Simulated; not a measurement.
# The cost of calculations on CH3Cl2CuSi

CH3Cl2CuSi (SMILES C[Si](Cl)(Cl)[Cu]) has 8 atoms, and is taken here as neutral and with spin multiplicity 3, which need not be its ground state. A run at the PBE0/def2-TZVPD level (247 basis functions) finished in 40 s, on 2 threads of an Arm Neoverse V1.

Neighbour distances: Cu–Si 2.21 Å, Si–Cl 2.11 Å, Si–C 1.88 Å, C–H 1.11 Å. Single point, computed with an electronic-structure code. Settings: def2-TZVPD (247 functions); unrestricted. PBE0 took 40 s on 2 threads of an Arm Neoverse V1. Result: energy −2889.69381 hartree.

Another geometry was used too. Neighbour distances: Cu–Si 2.25 Å, Si–Cl 2.09 Å, Si–C 1.92 Å, C–H 1.09 Å. Single point, run with an electronic-structure code. Settings: def2-SVP (114 functions); unrestricted; no search from other starts. r²SCAN-D4 took 6.3 s on 2 threads of an Arm Neoverse V1. Result: energy −2889.58470 hartree.

The PBE0/def2-TZVPD run was launched with `dft run input.yaml --threads 2 --pin off --max-ram 4350MiB --events-out events.jsonl --progress --plain --runs-dir runs`.

Each time is the wall time of a single run on a host shared with other jobs, which makes it rough. The times of the program are those of a development build of December 2026. Unless noted, its times include a search for a lower state from other starts. The results hold for the settings shown, and need not be converged.
